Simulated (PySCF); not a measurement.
# How long does PBE0 take for C5H6O?

C5H6O (SMILES C#CCC(=C)O) has 12 atoms, and is taken here as neutral and with spin multiplicity 1. A run at the PBE0-D3(BJ)/def2-TZVP level (222 basis functions) needed 19 s in PySCF, on 1 thread of an Intel Xeon at 2.7 GHz. Every run below took under a minute.

Neighbour distances: C–O 1.37 Å, C–C 1.21 to 1.51 Å, O–H 0.97 Å, C–H 1.07 to 1.10 Å. TDDFT calculation with polarisability, computed with PySCF 2.14.0 (with in-house routines). Settings: def2-SVPD (171 functions); density fitting. CAM-B3LYP (6 singlets) took 28 s on 1 thread of an Intel Xeon at 2.7 GHz. Result: lowest singlet excitation 6.04 eV, HOMO–LUMO gap 9.32 eV.

The geometry is the same as above. Single point, run with PySCF 2.14.0 (with in-house routines). Settings: def2-TZVP (222 functions); density fitting; continuum solvent, benzonitrile. PBE0-D3(BJ) took 19 s on 1 thread of an Intel Xeon at 2.7 GHz. Result: energy −269.07255 hartree, HOMO–LUMO gap 7.27 eV, dipole 1.72 D.

Each time is the wall time of a single run on a shared host, where other jobs can slow it. The results hold for the settings shown, and need not be converged.
